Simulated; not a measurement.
# How long does PBE0 take for AlSiHSeO?

AlSiHSeO (SMILES [O]1[AlH-]2[Se+]=[Si]12) has 5 atoms, and is taken here as neutral and with spin multiplicity 3, which need not be its ground state. A run at the PBE0/def2-TZVPD level (192 basis functions) needed 14 s, on 2 threads of an AMD EPYC 7R43 (Zen 3). Every run below took under a minute.

Neighbour distances include: Si–Se 2.43 Å, Al–Se 2.31 Å, Al–Si 2.68 Å, Si–O 1.68 Å. Single point, computed with an electronic-structure code. Settings: def2-TZVPD (192 functions); unrestricted. PBE0 took 14 s on 2 threads of an AMD EPYC 7R43 (Zen 3). Result: energy −3008.79880 hartree.

Another geometry was used too. Neighbour distances include: Si–Se 2.57 Å, Al–Se 2.28 Å, Al–Si 2.66 Å, Si–O 1.60 Å. Single point, run with an electronic-structure code. Settings: def2-SVP (87 functions); unrestricted; no search from other starts. r²SCAN-D4 took 3.0 s on 2 threads of an AMD EPYC 7R43 (Zen 3). Result: energy −3008.72076 hartree.

The PBE0/def2-TZVPD run was launched with `dft run input.yaml --threads 2 --pin off --max-ram 4350MiB --events-out events.jsonl --progress --plain --runs-dir runs`.

Each time is the wall time of a single run on a host shared with other jobs, which makes it rough. The times of the program are those of a development build of December 2026. Unless noted, its times include a search for a lower state from other starts. The results hold for the settings shown, and need not be converged.
